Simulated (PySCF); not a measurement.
# How long does PBE0 take for C5H10GeSi?

C5H10GeSi (SMILES C=CC[SiH2]C#[C][GeH3]) has 17 atoms, and is taken here as neutral and with spin multiplicity 1. An NMR calculation at the PBE0/pcSseg-1 level (200 basis functions) took 32 s in PySCF, on 1 thread of an Arm Neoverse V1. Every run below took under a minute.

Neighbour distances include: Ge–C 1.90 Å, Si–C 1.84 to 1.89 Å, C–C 1.22 to 1.49 Å, Ge–H 1.54 Å. NMR calculations, run with PySCF 2.14.0 (with in-house routines). Settings: pcSseg-1 (200 functions); density fitting. Hardware for each run: 1 thread of an Arm Neoverse V1.

| Method | Mean C shielding (ppm) | Mean H shielding (ppm) | HOMO–LUMO gap (eV) | Wall time | Notes |
| --- | --- | --- | --- | --- | --- |
| CAM-B3LYP | 77.4 | 27.25 | 9.14 | 44 s |  |
| PBE0 | 80.3 | 27.00 | 6.69 | 32 s | continuum solvent, dimethylsulfoxide |

No cost ratio is given, since the runs differ in settings.

Times are wall-clock times, each measured once on a shared host, where other jobs can slow it. The results hold for the settings shown, and need not be converged.
